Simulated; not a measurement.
# AlBSiHO: results and run times by method

AlBSiHO (SMILES [O]1[B]2[SiH][Al]12) has 5 atoms, and is taken here as neutral and with spin multiplicity 2. A run at the CCSD(T)/def2-SVP level (69 basis functions) needed 7.8 s, on 1 thread of an Intel Xeon at 2.7 GHz. Every run below took under a minute.

Neighbour distances include: Al–Si 2.62 Å, Al–O 1.99 Å, B–Si 1.99 Å, Al–B 2.23 Å. Single points, computed with an electronic-structure code. Settings: unrestricted. Each run used 1 thread of an Intel Xeon at 2.7 GHz.
- PBE0 (def2-TZVPD, 172 functions; also forces): 12 s; energy −632.29419 hartree, dipole 1.11 D
- MP2 (def2-TZVPP, 160 functions; 12 frozen orbitals): 12 s; energy −631.50277 hartree, correlation energy −0.47951 hartree
- CCSD(T) (def2-SVP, 69 functions; 12 frozen orbitals): 7.8 s; energy −631.15585 hartree, correlation energy −0.44023 hartree

No ratio to PBE0/def2-TZVPD is drawn for MP2/def2-TZVPP or CCSD(T)/def2-SVP, since the runs differ in settings.

Another geometry was used too. Neighbour distances include: Al–Si 2.54 Å, Al–O 1.84 Å, B–Si 1.92 Å, Al–B 2.40 Å. Single point, run with an electronic-structure code. Settings: def2-SVP (69 functions); unrestricted; no search from other starts. r²SCAN-D4 took 3.9 s on 1 thread of an Intel Xeon at 2.7 GHz. Result: energy −632.22121 hartree.

The CCSD(T)/def2-SVP run was launched with `dft run input.yaml --threads 1 --pin off --max-ram 2610MiB --events-out events.jsonl --progress --plain --runs-dir runs`.

Each time is the wall time of a single run on a host shared with other jobs, which makes it rough. The program was a development build of December 2026, and later builds may differ in speed. Unless noted, its times include a search for a lower state from other starts. The results hold for the settings shown, and need not be converged.
